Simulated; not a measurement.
How long does r²SCAN take for ZnO2?

The system is a crystal of composition ZnO2. A run at the r²SCAN level (6 atoms, 8×6×8 k mesh) took 27 s, on 1 thread of an Intel Xeon at 2.7 GHz.

Starting cell: 6 atoms, space group Pnnm, edges of 3.912, 4.922 and 3.193 Å, angles of 90°, 10.25 Å³ per atom. Relaxation of cell and atoms, computed with an electronic-structure code. Settings: plane waves to 420 eV with PAW; an 8×6×8 k mesh; no spin polarisation. PBE took 89 s on 1 thread of an Intel Xeon at 2.7 GHz. Result: relaxed volume 10.26 Å³/atom, gap 1.58 eV.

Another cell: 6 atoms, space group Pnnm, edges of 3.895, 4.937 and 3.202 Å, angles of 90°, 10.26 Å³ per atom. Single point with forces and stress, computed with an electronic-structure code. Settings: plane waves to 500 eV with PAW; an 8×6×8 k mesh; no spin polarisation. r²SCAN took 27 s on 1 thread of an Intel Xeon at 2.7 GHz. Result: gap 2.11 eV, pressure −6.9 GPa, largest force 0.068 eV/Å.

The r²SCAN run was launched with:
    dft run input.yaml --threads 1 --pin off --max-ram 2560MiB --backend cpu --events-out ev --progress --plain --runs-dir out

Each time is the wall time of a single run on a shared host, where other jobs can slow it. The program was a development build of December 2026, and later builds may differ in speed. Gaps are read on the k mesh, which can miss the band edges. Results belong to these settings; their convergence is not shown here.
